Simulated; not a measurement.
# How long does PBE0 take for Na3Br4?

Na3Br4 has 7 atoms, and is taken here with a charge of +1 and with spin multiplicity 1. A run at the PBE0-D4/def2-TZVP level (288 basis functions) needed 46 s, on 4 threads of an Arm Neoverse N1. Every run below took under a minute.

Neighbour distances: Br–Br 2.96 Å, Na–Br 2.67 to 2.87 Å, Na–Na 3.97 to 4.11 Å. Single points, computed with an electronic-structure code. Settings: def2-TZVP (288 functions); no search from other starts. Hardware for each run: 4 threads of an Arm Neoverse N1.

| Method | Energy (hartree) | HOMO–LUMO gap (eV) | Wall time | Notes |
| --- | --- | --- | --- | --- |
| BLYP-D4 | −10783.65287 | – | 16 s | started from an earlier run |
| PBE-D4 | −10781.63596 | – | 12 s | started from an earlier run |
| PBE0-D4 | −10782.00973 | 0.70 | 46 s |  |

No ratio to PBE-D4 is drawn for PBE0-D4, since the runs differ in settings.

The PBE0-D4 run was launched with `dft run in.yaml --threads 4 --pin off --events-out ev --progress --plain --max-ram 8704MiB`.

Times are wall-clock times, each measured once on a shared host, where other jobs can slow it. The program was a development build of December 2026, and later builds may differ in speed. Results belong to these settings; their convergence is not shown here.
